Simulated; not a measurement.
# Timings for C6H14O: PBE, CCSD(T) and more

C6H14O has 21 atoms, and is taken here with a charge of +1 and with spin multiplicity 2. A run at the CCSD(T)/def2-TZVPP level (413 basis functions) took 6.7 min, on one NVIDIA H100 GPU and 2 threads of an AMD EPYC 7R13 (Zen 3).

Neighbour distances: C–O 1.42 Å, C–C 1.52 Å, O–H 0.96 Å, C–H 1.09 to 1.10 Å. Single points, computed with an electronic-structure code. Settings: unrestricted. Each one ran with one NVIDIA H100 GPU and 2 threads of an AMD EPYC 7R13 (Zen 3).

| Method | Basis | Energy (hartree) | Correlation energy (hartree) | Wall time | Notes |
| --- | --- | --- | --- | --- | --- |
| PBE-D4 | def2-TZVPP (413 functions) | −311.66937 | – | 8.0 s |  |
| r²SCAN-D4 | def2-TZVPP (413 functions) | −311.88768 | – | 10 s |  |
| B3LYP-D4 | def2-TZVPP (413 functions) | −312.09713 | – | 5.5 s |  |
| PBE0-D4 | def2-TZVPP (413 functions) | −311.69902 | – | 8.0 s |  |
| ωB97M-V | def2-TZVPP (413 functions) | −311.88753 | – | 17 s |  |
| B2PLYP | def2-TZVPP (413 functions) | −311.77191 | – | 15 s | 7 frozen orbitals |
| MP2 | def2-QZVPP (819 functions) | −311.34811 | −1.32080 | 28 s | 7 frozen orbitals |
| CCSD(T) | def2-TZVPP (413 functions) | −311.39499 | −1.38237 | 6.7 min | 7 frozen orbitals |

No ratio to PBE-D4/def2-TZVPP is drawn for the higher levels, because of different settings or searches for a lower state.

The CCSD(T)/def2-TZVPP run was launched with `dft run in.yaml --threads 2 --pin off --events-out ev --progress --plain --max-ram 32768MiB --backend cuda --devices 0, --max-vram 18GiB`.

Each time is the wall time of a single run on a host shared with other jobs, which makes it rough. Other jobs may have used the GPU too. The times of the program are those of a development build of December 2026. Unless noted, its times include a search for a lower state from other starts. The results hold for the settings shown, and need not be converged.
